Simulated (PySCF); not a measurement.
# How long does PBE0 take for C7H5O?

C7H5O (SMILES [O+]#Cc1ccccc1) has 13 atoms, and is taken here with a charge of +1 and with spin multiplicity 1. An NMR calculation at the PBE0/pcSseg-1 level (161 basis functions) needed 16 s in PySCF, on 1 thread of an AMD EPYC 7B13 (Zen 3).

Neighbour distances: C–O 1.12 Å, C–C 1.36 to 1.42 Å, C–H 1.08 Å. NMR calculations with field gradients, computed with PySCF 2.14.0 (with in-house routines). Settings: density fitting.

| Method | Basis | Mean C shielding (ppm) | Mean H shielding (ppm) | HOMO–LUMO gap (eV) | Wall time | Hardware | Notes |
| --- | --- | --- | --- | --- | --- | --- | --- |
| BLYP | 6-311G** (174 functions) | 42.7 | 23.45 | 3.23 | 36 s | 1 thread, Arm Neoverse V1 | also a triplet excitation |
| B97-2 | ANO-RCC-VDZP (137 functions) | 53.5 | 22.71 | 4.75 | 31 s | 1 thread, AMD EPYC 7B13 (Zen 3) | continuum solvent, benzene; also a triplet excitation |
| PBE0 | pcSseg-1 (161 functions) | 44.0 | 22.69 | 5.04 | 16 s | 1 thread, AMD EPYC 7B13 (Zen 3) |  |

No ratio to BLYP/6-311G** is drawn for B97-2/ANO-RCC-VDZP or PBE0/pcSseg-1, since the runs differ in hardware and settings.

Each time is the wall time of a single run on a shared host, where other jobs can slow it. Results belong to these settings; their convergence is not shown here.
